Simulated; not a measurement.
# What HF and r²SCAN cost for C4H7FN2Si

C4H7FN2Si (SMILES Cc1ncc(F)n1[SiH3]) has 15 atoms, and is taken here as neutral and with spin multiplicity 1. A run at the r²SCAN-D4/def2-SVP level (151 basis functions) needed 1.8 s, on 4 threads of an Arm Neoverse V2. Every run below took under ten seconds.

Neighbour distances include: Si–N 1.76 Å, C–F 1.34 Å, C–N 1.30 to 1.38 Å, C–C 1.35 to 1.48 Å. Single points, run with an electronic-structure code. Hardware for each run: 4 threads of an Arm Neoverse V2.

| Method | Basis | Energy (hartree) | Wall time | Notes |
| --- | --- | --- | --- | --- |
| r²SCAN-D4 | def2-SVP (151 functions) | −654.89689 | 1.8 s | no search from other starts |
| HF | STO-3G (51 functions) | −644.84029 | 0.18 s |  |

No ratio is drawn from the two times, since the runs differ in settings.

The r²SCAN-D4/def2-SVP run was launched with `dft run input.yaml --threads 4 --pin off --max-ram 7830MiB --events-out events.jsonl --progress --plain --runs-dir runs`.

Times are wall-clock times, each measured once on a host shared with other jobs, which makes it rough. The program was a development build of December 2026, and later builds may differ in speed. Unless noted, its times include a search for a lower state from other starts. The results hold for the settings shown, and need not be converged.
